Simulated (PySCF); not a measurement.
# The cost of calculations on C5H6F4O

C5H6F4O (SMILES FC(C1CCO1)C(F)(F)F) has 16 atoms, and is taken here as neutral and with spin multiplicity 1. An NMR calculation at the PBE0/pcSseg-1 level (200 basis functions) took 26 s in PySCF, on 1 thread of an Arm Neoverse V2.

Neighbour distances: C–F 1.33 to 1.37 Å, C–O 1.42 to 1.43 Å, C–C 1.53 to 1.54 Å, C–H 1.09 to 1.10 Å. NMR calculations with field gradients, run with PySCF 2.14.0 (with in-house routines). Settings: pcSseg-1 (200 functions); density fitting. Hardware for each run: 1 thread of an Arm Neoverse V2.
- HCTH407 (continuum solvent, chloroform): 21 s; mean C shielding 100.7 ppm, mean H shielding 27.22 ppm, HOMO–LUMO gap 6.32 eV
- PW91: 36 s; mean C shielding 96.6 ppm, mean H shielding 27.30 ppm, HOMO–LUMO gap 6.17 eV
- PBE0: 26 s; mean C shielding 105.6 ppm, mean H shielding 27.44 ppm, HOMO–LUMO gap 8.86 eV

No ratio to HCTH407 is drawn for PBE0, since the runs differ in settings.

Each time is the wall time of a single run on a shared host, where other jobs can slow it. The results hold for the settings shown, and need not be converged.
